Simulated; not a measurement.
C2H4F2O: results and run times by method

C2H4F2O (SMILES CC(O)(F)F) has 9 atoms, and is taken here as neutral and with spin multiplicity 3, which need not be its ground state. A run at the BHLYP/cc-pVTZ-DK level (206 basis functions) finished in 6.5 s, on 2 threads of an Arm Neoverse V1.

Neighbour distances include: C–F 1.37 Å, C–O 1.35 Å, C–C 1.50 Å, O–H 0.96 Å. Single point with forces, run with an electronic-structure code. Settings: cc-pVTZ-DK (206 functions); unrestricted. BHLYP took 6.5 s on 2 threads of an Arm Neoverse V1. Result: energy −353.46509 hartree, dipole 5.42 D.

Another geometry was used too. Neighbour distances include: C–F 1.37 Å, C–O 1.34 Å, C–C 1.51 Å, O–H 0.97 Å. Single point, computed with an electronic-structure code. Settings: def2-SVP (90 functions); unrestricted; no search from other starts. r²SCAN-D4 took 6.0 s on 1 thread of an Arm Neoverse V2. Result: energy −352.78662 hartree.

The BHLYP/cc-pVTZ-DK run was launched with:
    dft run in.yaml --threads 2 --pin off --events-out ev --progress --plain --max-ram 4352MiB

Each time is the wall time of a single run on a shared host, where other jobs can slow it. The times of the program are those of a development build of December 2026. Unless noted, its times include a search for a lower state from other starts. Results belong to these settings; their convergence is not shown here.
